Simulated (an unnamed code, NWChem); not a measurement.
# VH2SO2F: results and run times by method

VH2SO2F (SMILES [OH][V]([OH])([F])=[S]) has 7 atoms, and is taken here as neutral and with spin multiplicity 1. A run at the B3LYP/6-31G* level (107 basis functions) took 70 s in NWChem, on 1 thread of an Intel Xeon Platinum 8252C (Skylake/Cascade Lake).

Neighbour distances: V–S 2.00 Å, V–F 1.73 Å, V–O 1.74 Å, O–H 0.96 Å. Single points with forces, run with NWChem 7.3.0. Each one ran with 1 thread of an Intel Xeon Platinum 8252C (Skylake/Cascade Lake).
- HF (3-21G, 71 functions): 16 s; energy −1582.84301 hartree, HOMO–LUMO gap 11.40 eV, dipole 2.42 D
- B3LYP (6-31G*, 107 functions; Cartesian functions): 70 s; energy −1593.79728 hartree, dipole 2.07 D

No cost ratio is given, since the runs differ in settings.

Another geometry was used too. Neighbour distances: V–S 2.00 Å, V–F 1.70 Å, V–O 1.72 Å, O–H 0.98 Å. Single point with forces, run with the unnamed code. Settings: def2-SVP (101 functions), LDA, on 1 thread of an Arm Neoverse V2. Result: energy −1588.25822 hartree, dipole 3.12 D.

The B3LYP/6-31G* run was launched with `nwchem run.nw > run.out`.

Times are wall-clock times, each measured once on a host shared with other jobs, which makes it rough. The results hold for the settings shown, and need not be converged.
